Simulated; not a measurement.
# Timings for Ag3O4: PBE and r²SCAN

The system is a crystal of composition Ag3O4. A relaxation of cell and atoms at the r²SCAN level (14 atoms, 6×2×4 k mesh) took 2.1 min, on 4 threads of an Intel Xeon Platinum 8259CL (Cascade Lake).

Starting cell: 14 atoms, space group P2_1/c, edges of 3.579, 9.208 and 5.677 Å, angles of 90°, 106.1° and 90°, 12.84 Å³ per atom. Relaxations of cell and atoms, computed with an electronic-structure code. Settings: a 6×2×4 k mesh; no spin polarisation.

| Method | Basis | Relaxed volume (Å³/atom) | Gap (eV) | Wall time | Hardware |
| --- | --- | --- | --- | --- | --- |
| PBE | PAW, 420 eV | 13.84 | none | 59 s | 4 threads, Arm Neoverse V2 |
| r²SCAN | PAW (an earlier set), 500 eV | 13.08 | none | 2.1 min | 4 threads, Intel Xeon Platinum 8259CL (Cascade Lake) |

No cost ratio is given, since the runs differ in hardware and settings.

The r²SCAN run was launched with `dft run input.yaml --threads 4 --pin off --max-ram 10240MiB --backend cpu --events-out ev --progress --plain --runs-dir out`.

Times are wall-clock times, each measured once on a shared host, where other jobs can slow it. The program was a development build of December 2026, and later builds may differ in speed. Results belong to these settings; their convergence is not shown here.
